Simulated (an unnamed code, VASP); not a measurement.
# LuHg: results and run times by method

The system is a periodic cell of composition LuHg. A run at the r²SCAN level (32 atoms, 3×3×3 k mesh) needed 24 s in the unnamed code, on 8 threads of an Intel Xeon 6975P-C (Granite Rapids).

Cell: 32 atoms, space group Pm-3m, edges of 10.231 Å, angles of 60°, 23.66 Å³ per atom. Single point with forces, stress and fields on a grid, computed with the unnamed code. Settings: plane waves to 500 eV with PAW; a 3×3×3 k mesh; no spin polarisation. r²SCAN took 24 s on 8 threads of an Intel Xeon 6975P-C (Granite Rapids). Result: no gap, pressure 0.0 GPa.

Another cell: 32 atoms, space group Pm-3m, edges of 10.150 Å, angles of 60°, 23.11 Å³ per atom. Single point with fields on a grid, run with VASP 6.6.1. Settings: plane waves to 600 eV with PAW (Hg, Lu); a 3×3×3 k mesh; no spin polarisation; PBEsol. Result: no gap, pressure 0.2 GPa.

The r²SCAN run was launched with `dft run input.yaml --threads 8 --pin off --max-ram 14336MiB --backend cpu --events-out ev --progress --plain --runs-dir out`.

Times are wall-clock times, each measured once on a host shared with other jobs, which makes it rough. The unnamed code was a development build of December 2026, and later builds may differ in speed. Results belong to these settings; their convergence is not shown here.
